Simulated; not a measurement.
# C3H12NPSi at 5 levels of theory: results, times and hardware

C3H12NPSi (SMILES CC(C)[SiH](N)P) has 18 atoms, and is taken here as neutral and with spin multiplicity 1. A run at the CCSD(T)/def2-SVP level (152 basis functions) needed 53 s, on 2 threads of an Intel Xeon at 2.7 GHz. Every run below took under five minutes.

Neighbour distances at the start include: Si–P 2.26 Å, Si–N 1.71 Å, Si–C 1.82 Å, C–C 1.52 to 1.57 Å. Geometry optimisations, computed with an electronic-structure code. Settings: STO-3G (50 functions).

| Method | Energy (hartree) | Dipole (D) | Wall time | Hardware | Notes |
| --- | --- | --- | --- | --- | --- |
| PBE | −797.23303 | 1.19 | 64 s | 1 thread, Arm Neoverse V2 | unrestricted |
| r²SCAN-D4 | −797.68738 | 1.15 | 3.6 min | 1 thread, Intel Xeon at 2.5 GHz (Skylake/Cascade Lake) |  |
| PBE0-D4 | −797.39850 | 1.07 | 66 s | 1 thread, Intel Xeon Platinum 8175M (Skylake) | no search from other starts |

No ratio to PBE is drawn for r²SCAN-D4 or PBE0-D4, since the runs differ in hardware and settings.

Another geometry was used too. Neighbour distances include: Si–P 2.29 Å, Si–N 1.74 Å, Si–C 1.91 Å, C–C 1.54 Å. Single points, run with an electronic-structure code. Hardware for each run: 2 threads of an Intel Xeon at 2.7 GHz.

| Method | Basis | Energy (hartree) | Correlation energy (hartree) | Wall time | Notes |
| --- | --- | --- | --- | --- | --- |
| MP2 | def2-TZVPP (376 functions) | −805.87414 | −1.03282 | 24 s | 14 frozen orbitals |
| CCSD(T) | def2-SVP (152 functions) | −805.36677 | −0.94471 | 53 s | 14 frozen orbitals |

No cost ratio is given, since the runs differ in settings.

The CCSD(T)/def2-SVP run was launched with `dft run input.yaml --threads 2 --pin off --max-ram 5220MiB --events-out events.jsonl --progress --plain --runs-dir runs`.

Each time is the wall time of a single run on a shared host, where other jobs can slow it. The times of the program are those of a development build of December 2026. Unless noted, its times include a search for a lower state from other starts. Results belong to these settings; their convergence is not shown here.
